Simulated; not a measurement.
C12H8S5: results and run times by method

C12H8S5 (SMILES Sc1ccc(-c2ccc(-c3ccc(S)s3)s2)s1) has 25 atoms, and is taken here as neutral and with spin multiplicity 3, which need not be its ground state. A run at the PBE0-D4/def2-TZVP level (605 basis functions) took 15 s, on one NVIDIA H100 GPU and 2 threads of an AMD EPYC 7R13 (Zen 3). Every run below took under a minute.

Neighbour distances: C–S 1.74 to 1.76 Å, C–C 1.39 to 1.44 Å, S–H 1.36 Å, C–H 1.10 Å. Single points, computed with an electronic-structure code. Settings: def2-TZVP (605 functions); unrestricted; no search from other starts; density fitting. Each one ran with one NVIDIA H100 GPU and 2 threads of an AMD EPYC 7R13 (Zen 3).

Method   Energy (hartree)  Wall time  Notes
PBE-D4   −2451.82231       11 s       started from an earlier run
PBE0-D4  −2451.98952       15 s

No ratio is drawn from the two times, since the runs differ in settings.

The PBE0-D4 run was launched with:
    dft run in.yaml --threads 2 --pin off --events-out ev --progress --plain --max-ram 32768MiB --backend cuda --devices 0, --max-vram 18GiB

Each time is the wall time of a single run on a host shared with other jobs, which makes it rough. Other jobs may have used the GPU too. The program was a development build of December 2026, and later builds may differ in speed. The results hold for the settings shown, and need not be converged.
